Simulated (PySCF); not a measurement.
# The cost of calculations on C4H3ClO

C4H3ClO (SMILES CC#CC(=O)Cl) has 9 atoms, and is taken here as neutral and with spin multiplicity 1. An NMR calculation at the PBE0/pcSseg-1 level (124 basis functions) finished in 8.2 s in PySCF, on 1 thread of an Arm Neoverse V2.

Neighbour distances: C–Cl 1.78 Å, C–O 1.19 Å, C–C 1.21 to 1.45 Å, C–H 1.10 Å. NMR calculations, computed with PySCF 2.14.0 (with in-house routines). Settings: density fitting. Hardware for each run: 1 thread of an Arm Neoverse V2.
- PBE0 (pcSseg-1, 124 functions; continuum solvent, water): 8.2 s; mean C shielding 96.4 ppm, mean H shielding 28.77 ppm, HOMO–LUMO gap 6.14 eV
- mPW1PW91 (pcSseg-2, 265 functions): 31 s; mean C shielding 95.4 ppm, mean H shielding 29.19 ppm, HOMO–LUMO gap 6.18 eV

No cost ratio is given, since the runs differ in settings.

Times are wall-clock times, each measured once on a shared host, where other jobs can slow it. Results belong to these settings; their convergence is not shown here.
